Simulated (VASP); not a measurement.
TaO: results and run times by method

The system is a crystal of composition TaO. A run at the r²SCAN level (2 atoms, 8×8×8 k mesh) finished in 31 s in VASP, with 1 MPI rank on an Intel Xeon Platinum 8488C (Sapphire Rapids).

Cell: 2 atoms, space group Fm-3m, edges of 3.127 Å, angles of 60°, 10.81 Å³ per atom. Single points, computed with VASP 6.6.1. Settings: plane waves to 520 eV with PAW (O, Ta_pv); no spin polarisation. Hardware for each run: 1 MPI rank on an Intel Xeon Platinum 8488C (Sapphire Rapids).

Method  k mesh    Gap (eV)  Pressure (GPa)  Wall time  Notes
PBE     10×10×10  none      14.6            7.5 s
RPBE    10×10×10  none      19.3            11 s       also fields on a grid
r²SCAN  8×8×8     none      10.7            31 s

No ratio to PBE is drawn for r²SCAN, since the runs differ in settings. The time of r²SCAN includes a first step with PBE, which took 5.6 s. A busy host probably lengthened the run of r²SCAN.

Each step of the r²SCAN run was launched with:
    mpirun -np 1 vasp_std > vasp.out

Each time is the wall time of a single run on a host shared with other jobs, which makes it rough. The results hold for the settings shown, and need not be converged.
